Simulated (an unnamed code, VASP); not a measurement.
# The cost of calculations on SnBrCl3

The system is a crystal of composition SnBrCl3. A run at the r²SCAN level (5 atoms, 4×4×4 k mesh) took 3.6 min in VASP, with 2 MPI ranks on an AMD EPYC 7R13 (Zen 3).

Starting cell: 10 atoms, space group P6_3mc, edges of 8.324, 8.324 and 6.909 Å, angles of 90°, 90° and 120°, 41.45 Å³ per atom. Relaxation of cell and atoms, computed with the unnamed code. Settings: plane waves to 420 eV with PAW; a 3×3×4 k mesh; no spin polarisation; PBE on 1 thread of an Intel Xeon at 2.5 GHz (Skylake/Cascade Lake). Result: relaxed volume 49.31 Å³/atom, gap 3.18 eV.

Another cell: 5 atoms, space group R3m, edges of 6.207 Å, angles of 93.6°, 47.53 Å³ per atom. Single point with forces and stress, run with VASP 6.6.1. Settings: plane waves to 520 eV with PAW (Br, Cl, Sn_d); a 4×4×4 k mesh; no spin polarisation. r²SCAN took 3.6 min with 2 MPI ranks on an AMD EPYC 7R13 (Zen 3). Result: gap 3.61 eV, pressure −0.9 GPa, largest force 0.305 eV/Å.

The r²SCAN run was launched with `mpirun -np 2 vasp_std > vasp.out`.

Each time is the wall time of a single run on a host shared with other jobs, which makes it rough. The unnamed code was a development build of December 2026. Gaps are read on the k mesh, which can miss the band edges. Results belong to these settings; their convergence is not shown here.
